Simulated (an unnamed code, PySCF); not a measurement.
# Timings for CH4B: PBE, CCSD(T) and more

CH4B has 6 atoms, and is taken here with a charge of −1 and with spin multiplicity 1. A run at the CCSD(T)/def2-TZVPPD level (142 basis functions) needed 7.0 s in the unnamed code, on 2 threads of an Arm Neoverse V2.

Neighbour distances: B–C 1.45 Å, C–H 1.09 Å, B–H 1.23 Å. Single points, computed with the unnamed code. Settings: def2-TZVPPD (142 functions). Hardware for each run: 2 threads of an Arm Neoverse V2.

| Method | Energy (hartree) | Correlation energy (hartree) | HOMO–LUMO gap (eV) | Wall time | Notes |
| --- | --- | --- | --- | --- | --- |
| PBE-D4 | −65.26585 | – | – | 0.95 s |  |
| r²SCAN-D4 | −65.32168 | – | – | 1.6 s |  |
| B3LYP-D4 | −65.38906 | – | – | 1.2 s |  |
| PBE0-D4 | −65.27814 | – | 3.95 | 1.0 s |  |
| ωB97M-V | −65.32255 | – | – | 3.8 s |  |
| CCSD(T) | −65.20691 | −0.34845 | – | 7.0 s | 2 frozen orbitals |

At the same numerical settings on the same kind of machine, ωB97M-V took about 2.3 times as long as r²SCAN-D4, and CCSD(T) about 4.2 times. The highest filled level lies above zero in at least one run, where the extra charge is then held only by the finite basis.

Another geometry was used too. Neighbour distances: B–C 1.46 Å, C–H 1.10 Å, B–H 1.24 Å. Single points, computed with PySCF 2.14.0 (with in-house routines). Settings: ma-def2-TZVP (94 functions). Each run used 1 thread of an Intel Xeon Platinum 8581C (Emerald Rapids).

| Method | Energy (hartree) | Correlation energy (hartree) | HOMO–LUMO gap (eV) | Notes |
| --- | --- | --- | --- | --- |
| HF | −64.85803 | – | 5.78 | density fitting |
| M06-2X | −65.33089 | – | 4.03 | density fitting; also fields on a grid |
| MP2 | −65.15420 | −0.29616 | – | 2 frozen orbitals |
| CCSD(T) | −65.19526 | −0.33722 | – | 2 frozen orbitals |

No ratio to HF is drawn for M06-2X, MP2 or CCSD(T), since the runs differ in settings. MP2 gives 88 % of the correlation energy of CCSD(T).

The CCSD(T)/def2-TZVPPD run was launched with `dft run in.yaml --threads 2 --pin off --events-out ev --progress --plain --max-ram 4352MiB`.

Each time is the wall time of a single run on a shared host, where other jobs can slow it. The unnamed code was a development build of December 2026, and later builds may differ in speed. Unless noted, its times include a search for a lower state from other starts. Results belong to these settings; their convergence is not shown here.
